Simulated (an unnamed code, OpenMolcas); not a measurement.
# The cost of calculations on GeSiH5

GeSiH5 has 7 atoms, and is taken here as neutral and with spin multiplicity 4, which need not be its ground state. A run at the CCSDT(Q)/cc-pVDZ level (70 basis functions) needed 2.6 min in the unnamed code, on 1 thread of an AMD EPYC 7B13 (Zen 3).

Neighbour distances: Ge–Si 2.37 Å, Ge–H 1.54 Å, Si–H 1.49 Å. Single points, computed with the unnamed code. Settings: cc-pVDZ (70 functions); unrestricted. Hardware for each run: 1 thread of an AMD EPYC 7B13 (Zen 3).

| Method | Energy (hartree) | Correlation energy (hartree) | Wall time | Notes |
| --- | --- | --- | --- | --- |
| BLYP | −2369.19866 | – | 16 s |  |
| PBE | −2368.68808 | – | 20 s |  |
| r²SCAN | −2369.12211 | – | 36 s |  |
| HF | −2366.87943 | – | 6.0 s |  |
| B3LYP | −2369.22860 | – | 11 s |  |
| PBE0 | −2368.77167 | – | 32 s |  |
| ωB97M-V | −2368.98841 | – | 25 s |  |
| B2PLYP | −2368.58997 | – | 14 s | 19 frozen orbitals |
| RPA@PBE | −2367.24430 | −0.41203 | 21 s | 19 frozen orbitals |
| CCSD(T) | −2367.11214 | −0.23271 | 44 s | 19 frozen orbitals |
| CCSDT(Q) | −2367.11514 | −0.23570 | 2.6 min | 19 frozen orbitals |

No ratio to PBE is drawn for the higher levels, because of searches for a lower state. CCSDT(Q) lies 3.00 millihartree below CCSD(T).

Neighbour distances: Ge–Si 2.37 Å, Ge–H 1.54 Å, Si–H 1.49 Å. Single points, run with OpenMolcas 26.06. Settings: aug-cc-pVDZ (108 functions); unrestricted. Hardware for each run: 1 thread of an Intel Xeon 6975P-C (Granite Rapids).

| Method | Energy (hartree) | Dipole (D) |
| --- | --- | --- |
| PBE | −2368.70023 | 0.84 |
| r²SCAN | −2369.13060 | 0.75 |
| HF | −2366.88102 | 0.33 |
| B3LYP | −2369.24028 | 0.88 |

The CCSDT(Q)/cc-pVDZ run was launched with `dft run in.yaml --threads 1 --pin off --events-out ev --progress --plain --max-ram 2393MiB`.

Each time is the wall time of a single run on a host shared with other jobs, which makes it rough. The unnamed code was a development build of December 2026, and later builds may differ in speed. Unless noted, its times include a search for a lower state from other starts. Results belong to these settings; their convergence is not shown here.
